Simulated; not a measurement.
# RuPdAl2 at 2 levels of theory: results, times and hardware

The system is a crystal of composition RuPdAl2. A relaxation of cell and atoms at the r²SCAN level (4 atoms, 14×14×14 k mesh) finished in 34 s, on 1 thread of an Intel Xeon 6975P-C (Granite Rapids). Every run below took under a minute.

Starting cell: 4 atoms, space group Fm-3m, edges of 4.279 Å, angles of 60°, 13.85 Å³ per atom. Relaxations of cell and atoms, run with an electronic-structure code. Settings: a 14×14×14 k mesh; no spin polarisation.
- PBE (plane waves to 420 eV with PAW): 6.1 s on 1 thread of an AMD EPYC 9R45 (Zen 5); relaxed volume 13.86 Å³/atom, no gap
- r²SCAN (plane waves to 500 eV with PAW): 34 s on 1 thread of an Intel Xeon 6975P-C (Granite Rapids); relaxed volume 13.54 Å³/atom, no gap

No ratio is drawn from the two times, since the runs differ in hardware and settings.

The r²SCAN run was launched with `dft run input.yaml --threads 1 --pin off --max-ram 2560MiB --backend cpu --events-out ev --progress --plain --runs-dir out`.

Times are wall-clock times, each measured once on a shared host, where other jobs can slow it. The program was a development build of December 2026, and later builds may differ in speed. The results hold for the settings shown, and need not be converged.
